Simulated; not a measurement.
# Sn9AsH16: results and run times by method

Sn9AsH16 has 26 atoms, and is taken here with a charge of +1 and with spin multiplicity 1. A run at the RPA@PBE/def2-TZVP level (594 basis functions) needed 25 s, on one NVIDIA H100 GPU and 2 threads of an AMD EPYC 7R13 (Zen 3), building on an earlier run. Every run below took under a minute.

Neighbour distances: Sn–Sn 2.80 Å, Sn–As 2.66 Å, Sn–H 1.71 to 1.72 Å, As–H 1.51 Å. Single points, computed with an electronic-structure code. Settings: no search from other starts. Each one ran with one NVIDIA H100 GPU and 2 threads of an AMD EPYC 7R13 (Zen 3).

| Method | Basis | Energy (hartree) | Correlation energy (hartree) | HOMO–LUMO gap (eV) | Wall time | Notes |
| --- | --- | --- | --- | --- | --- | --- |
| PBE-D4 | def2-TZVP (594 functions) | −4173.79751 | – | 3.59 | 12 s | density fitting; core potential; started from an earlier run; also forces |
| r²SCAN-D4 | def2-TZVP (594 functions) | −4174.87586 | – | 3.99 | 13 s | density fitting; core potential; started from an earlier run; also forces |
| HF | STO-3G (277 functions) | −55888.81231 | – | 12.83 | 8.0 s |  |
| PBE0-D4 | def2-TZVP (594 functions) | −4173.97108 | – | 5.14 | 12 s | density fitting; core potential; started from an earlier run |
| MP2 | def2-TZVP (594 functions) | −4166.78522 | −3.17057 | – | 19 s | 45 frozen orbitals; core potential; started from an earlier run |
| RPA@PBE | def2-TZVP (594 functions) | −4167.96375 | −4.56044 | – | 25 s | 45 frozen orbitals; core potential; started from an earlier run |

No ratio to PBE-D4/def2-TZVP is drawn for the higher levels, because of different settings or a start from an earlier run.

The RPA@PBE/def2-TZVP run was launched with `dft run in.yaml --threads 2 --pin off --events-out ev --progress --plain --max-ram 32768MiB --backend cuda --devices 0, --max-vram 18GiB`.

Times are wall-clock times, each measured once on a shared host, where other jobs can slow it. Other jobs may have used the GPU too. The times of the program are those of a development build of December 2026. Results belong to these settings; their convergence is not shown here.
